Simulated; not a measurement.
# What PBEsol and HSE06 cost for Ga63SnO96

The system is a supercell of composition Ga63SnO96 with a charge of +1 per cell. A run at the HSE06 level (160 atoms, 1×1×1 shifted k mesh) took 2.8 min, on one NVIDIA GB300 GPU and 8 threads of an Arm Neoverse V2.

Cell: 160 atoms, edges of 12.277, 12.189 and 11.621 Å, angles of 90°, 103.7° and 90°, 10.56 Å³ per atom. Single point with forces, populations and analysis of states, computed with an electronic-structure code. Settings: plane waves to 420 eV with PAW; a 1×1×1 shifted k mesh; no spin polarisation; symmetry off. HSE06 took 2.8 min on one NVIDIA GB300 GPU and 8 threads of an Arm Neoverse V2. Result: gap 4.70 eV, largest force 0.449 eV/Å.

Starting cell: 160 atoms, edges of 12.277, 12.189 and 11.621 Å, angles of 90°, 103.7° and 90°, 10.56 Å³ per atom. Its atoms' positions may differ from those above. Relaxation of the atoms, computed with an electronic-structure code. Further output: populations. Settings: plane waves to 420 eV with PAW; a 1×1×1 shifted k mesh; no spin polarisation; symmetry off. PBEsol took 19 s on one NVIDIA GB300 GPU and 8 threads of an Arm Neoverse V2. Result: gap 2.88 eV.

The HSE06 run was launched with `dft run in.yaml --threads 8 --pin off --max-ram 118750MiB --runs-dir r --events-out ev --progress --plain --backend cuda --devices 0,`.

Each time is the wall time of a single run on a shared host, where other jobs can slow it. Other jobs may have used the GPU too. The program was a development build of December 2026, and later builds may differ in speed. Gaps lie between the cell's highest filled and lowest empty level on the k mesh. The results hold for the settings shown, and need not be converged.
